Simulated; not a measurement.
# The cost of calculations on C3H7FOSi

C3H7FOSi (SMILES C=C[SiH](F)OC) has 13 atoms, and is taken here as neutral and with spin multiplicity 1. A run at the CCSD(T)/def2-TZVPP level (295 basis functions) finished in 8.5 s, on one NVIDIA H100 GPU and 2 threads of an AMD EPYC 7R13 (Zen 3).

Neighbour distances include: Si–F 1.60 Å, Si–O 1.63 Å, Si–C 1.85 Å, C–O 1.41 Å. Single points, computed with an electronic-structure code. Hardware for each run: one NVIDIA H100 GPU and 2 threads of an AMD EPYC 7R13 (Zen 3).

| Method | Basis | Energy (hartree) | Correlation energy (hartree) | HOMO–LUMO gap (eV) | Dipole (D) | Wall time | Notes |
| --- | --- | --- | --- | --- | --- | --- | --- |
| PBE-D4 | def2-TZVPP (295 functions) | −582.82392 | – | 5.07 | 1.94 | 7.0 s | also forces |
| r²SCAN-D4 | def2-TZVPP (295 functions) | −583.13392 | – | 5.59 | 2.00 | 7.0 s | also forces |
| PBE0-D4 | def2-TZVPP (295 functions) | −582.86963 | – | 7.45 | – | 8.5 s |  |
| ωB97M-V | def2-TZVPP (295 functions) | −583.18273 | – | 11.81 | 2.03 | 10 s | also forces |
| ωB97X-V | def2-TZVPP (295 functions) | −583.17061 | – | 12.06 | – | 6.5 s |  |
| B2PLYP | def2-TZVPP (295 functions) | −582.98162 | – | – | – | 6.0 s | 10 frozen orbitals |
| MP2 | def2-QZVPP (565 functions) | −582.35213 | −1.18239 | – | – | 9.5 s | 10 frozen orbitals |
| CCSD(T) | def2-TZVPP (295 functions) | −582.32906 | −1.18276 | – | – | 8.5 s | 10 frozen orbitals |

No ratio to PBE-D4/def2-TZVPP is drawn for the higher levels, because of different settings or a GPU on a shared host.

The CCSD(T)/def2-TZVPP run was launched with `dft run in.yaml --threads 2 --pin off --events-out ev --progress --plain --max-ram 32768MiB --backend cuda --devices 0, --max-vram 18GiB`.

Times are wall-clock times, each measured once on a host shared with other jobs, which makes it rough. Other jobs may have used the GPU too. The program was a development build of December 2026, and later builds may differ in speed. Unless noted, its times include a search for a lower state from other starts. Results belong to these settings; their convergence is not shown here.
